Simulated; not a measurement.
# The cost of calculations on AlP

The system is a periodic cell of composition AlP. A run at the HSE06 level (96 atoms, 1×1×1 k mesh) needed 49 s, on one NVIDIA H100 GPU and 4 threads of an AMD EPYC 7R13 (Zen 3). Every run below took under a minute.

Cell: 96 atoms, space group P6_3mc, edges of 11.571, 13.381 and 12.686 Å, angles of 90°, 20.46 Å³ per atom. Single points with forces, populations and analysis of states, run with an electronic-structure code. Settings: a 1×1×1 k mesh; no spin polarisation. Hardware for each run: one NVIDIA H100 GPU and 4 threads of an AMD EPYC 7R13 (Zen 3).
- r²SCAN (plane waves to 500 eV with PAW): 16 s; gap 2.31 eV, largest force 0.035 eV/Å
- HSE06 (plane waves to 420 eV with PAW): 49 s; gap 2.70 eV, largest force 0.038 eV/Å

No ratio is drawn from the two times, since the runs differ in settings.

The HSE06 run was launched with `dft run in.yaml --threads 4 --pin off --max-ram 61750MiB --runs-dir r --events-out ev --progress --plain --backend cuda --devices 0, --max-vram 37GiB`.

Each time is the wall time of a single run on a shared host, where other jobs can slow it. Other jobs may have used the GPU too. The times of the program are those of a development build of December 2026. Gaps are read on the k mesh, which can miss the band edges. Results belong to these settings; their convergence is not shown here.
